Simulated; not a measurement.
# The cost of calculations on Ga3H5O7

Ga3H5O7 has 15 atoms, and is taken here as neutral and with spin multiplicity 1. A run at the PBE0-D4/def2-TZVP level (391 basis functions) needed 44 s, on 4 threads of an Arm Neoverse N1, building on an earlier run.

Neighbour distances include: Ga–Ga 2.90 to 2.94 Å, Ga–O 1.79 to 2.01 Å, O–O 1.44 to 1.45 Å, Ga–H 1.54 Å. Single points, run with an electronic-structure code. Settings: def2-TZVP (391 functions); no search from other starts; started from an earlier run. Hardware for each run: 4 threads of an Arm Neoverse N1.

| Method | Energy (hartree) | HOMO–LUMO gap (eV) | Dipole (D) | Wall time | Notes |
| --- | --- | --- | --- | --- | --- |
| PBE-D4 | −6303.05637 | 3.83 | 4.68 | 19 s | also forces |
| r²SCAN-D4 | −6304.19064 | 4.52 | – | 32 s |  |
| PBE0-D4 | −6303.14919 | 6.59 | – | 44 s |  |

No ratio to PBE-D4 is drawn for r²SCAN-D4 or PBE0-D4, since the runs differ in settings.

The PBE0-D4 run was launched with `dft run in.yaml --threads 4 --pin off --events-out ev --progress --plain --max-ram 6963MiB`.

Each time is the wall time of a single run on a host shared with other jobs, which makes it rough. The program was a development build of December 2026, and later builds may differ in speed. The results hold for the settings shown, and need not be converged.
